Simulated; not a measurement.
# What PBE0 and B3LYP cost for GeSi4

GeSi4 has 5 atoms, and is taken here with a charge of −1 and with spin multiplicity 4, which need not be its ground state. A geometry optimisation at the B3LYP-D4/def2-SVPD level (134 basis functions) took 53 s, on 4 threads of an Arm Neoverse V2. Every run below took under a minute.

Neighbour distances at the start: Ge–Si 2.44 Å, Si–Si 2.35 Å. Geometry optimisation, run with an electronic-structure code. Settings: def2-SVPD (134 functions); unrestricted; no search from other starts. B3LYP-D4 took 53 s on 4 threads of an Arm Neoverse V2. Result: energy −3234.48409 hartree.

The geometry is the same as at the start above. Single point, run with an electronic-structure code. Settings: STO-3G (54 functions); unrestricted; no search from other starts. PBE0-D3(BJ)-ATM took 7.0 s on 4 threads of an Arm Neoverse V2. Result: energy −3196.60540 hartree.

The B3LYP-D4/def2-SVPD run was launched with `dft run in.yaml --threads 4 --pin off --events-out ev --progress --plain --max-ram 4787MiB`.

Each time is the wall time of a single run on a shared host, where other jobs can slow it. The program was a development build of December 2026, and later builds may differ in speed. The results hold for the settings shown, and need not be converged.
